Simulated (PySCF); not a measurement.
# Timings for PtN2O2Cl2: BLYP, TPSSh and more

PtN2O2Cl2 has 7 atoms, and is taken here as neutral and with spin multiplicity 1. A run at the TPSSh level (124 basis functions) needed 12 s in PySCF, on 2 threads of an Arm Neoverse V1, building on an earlier run. Every run below took under a minute.

Neighbour distances: Pt–Cl 2.34 Å, Pt–N 1.87 to 2.10 Å, N–O 1.15 to 1.16 Å. Single points with forces, computed with PySCF 2.14.0. Settings: Pt def2-SVP with ECP60, Cl def2-SVP, N def2-SVP, O def2-SVP (124 functions); density fitting; started from an earlier run. Each run used 2 threads of an Arm Neoverse V1.

| Method | Energy (hartree) | HOMO–LUMO gap (eV) | Dipole (D) | Wall time |
| --- | --- | --- | --- | --- |
| BLYP | −1299.13754 | 1.13 | 1.25 | 7.9 s |
| TPSS | −1299.24895 | 1.31 | 1.37 | 12 s |
| HF | −1295.33162 | 8.44 | 1.28 | 4.4 s |
| TPSSh | −1299.16239 | 2.18 | 1.42 | 12 s |

No ratio to BLYP is drawn for TPSS or TPSSh, because of a start from an earlier run.

The TPSSh run was launched with `OMP_NUM_THREADS=2 python run.py`.

Each time is the wall time of a single run on a host shared with other jobs, which makes it rough. The results hold for the settings shown, and need not be converged.
